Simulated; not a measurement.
# The cost of calculations on SiH4Cl

SiH4Cl has 6 atoms, and is taken here as neutral and with spin multiplicity 2. A run at the MP2/def2-QZVPP level (260 basis functions) finished in 6.5 s, on 2 threads of an Arm Neoverse V1. Every run below took under ten seconds.

Neighbour distances: Cl–H 1.61 Å, Si–H 1.49 Å. No bond of normal length joins HCl and SiH3, which come within 1.88 Å. The geometry need not be a minimum. Single points, computed with an electronic-structure code. Settings: cc-pVDZ (56 functions).

| Method | Energy (hartree) | Correlation energy (hartree) | Dipole (D) | Wall time | Hardware | Notes |
| --- | --- | --- | --- | --- | --- | --- |
| PBE | −751.67572 | – | – | 1.6 s | 1 thread, AMD EPYC 7R13 (Zen 3) | unrestricted |
| r²SCAN | −751.96360 | – | 3.39 | 2.7 s | 1 thread, AMD EPYC 7R13 (Zen 3) | unrestricted; also forces |
| HF | −750.69015 | – | – | 0.71 s | 1 thread, AMD EPYC 7R13 (Zen 3) | unrestricted |
| B3LYP | −752.06546 | – | – | 1.5 s | 1 thread, AMD EPYC 7R13 (Zen 3) | unrestricted |
| PBE0 | −751.74468 | – | 3.36 | 2.0 s | 1 thread, AMD EPYC 7R13 (Zen 3) | unrestricted; also forces |
| ωB97X-V | −751.90118 | – | – | 5.5 s | 1 thread, AMD EPYC 7R13 (Zen 3) | unrestricted |
| B2PLYP | −751.73695 | – | – | 1.9 s | 1 thread, AMD EPYC 7R13 (Zen 3) | 10 frozen orbitals; unrestricted |
| RPA@PBE | −751.13876 | −0.47218 | – | 2.1 s | 1 thread, AMD EPYC 7R13 (Zen 3) | 10 frozen orbitals; unrestricted |
| SC-NEVPT2(3,3) | −750.93987 | – | – | 2.7 s | 1 thread, AMD EPYC 7R13 (Zen 3) | frozen core; restricted open-shell |
| CCSD(T) | −750.98612 | −0.29597 | – | 8.0 s | 1 thread, AMD EPYC 7R13 (Zen 3) | 10 frozen orbitals; unrestricted; also forces |
| CCSDT(Q) | −750.98760 | −0.29745 | – | 5.5 s | 1 × NVIDIA H100 + 2 threads, AMD EPYC 7R13 (Zen 3) | 10 frozen orbitals; unrestricted |

No ratio to PBE is drawn for the higher levels, because of different hardware or settings or searches for a lower state. CCSDT(Q) lies 1.48 millihartree below CCSD(T).

Another geometry was used too. Neighbour distances: Cl–H 1.31 Å, Si–H 1.48 Å. No bond of normal length joins HCl and SiH3, which come within 2.43 Å. Single points, run with an electronic-structure code. Settings: unrestricted. Each one ran with 2 threads of an Arm Neoverse V1.

| Method | Basis | Energy (hartree) | Correlation energy (hartree) | Wall time | Notes |
| --- | --- | --- | --- | --- | --- |
| PBE-D4 | def2-TZVPP (140 functions) | −751.71185 | – | 1.6 s |  |
| MP2 | def2-QZVPP (260 functions) | −751.10848 | −0.35431 | 6.5 s | 10 frozen orbitals |

No ratio is drawn from the two times, since the runs differ in settings.

The MP2/def2-QZVPP run was launched with `dft run in.yaml --threads 2 --pin off --events-out ev --progress --plain --max-ram 4352MiB`.

Each time is the wall time of a single run on a shared host, where other jobs can slow it. Other jobs may have used the GPU too. The program was a development build of December 2026, and later builds may differ in speed. Unless noted, its times include a search for a lower state from other starts. Results belong to these settings; their convergence is not shown here.
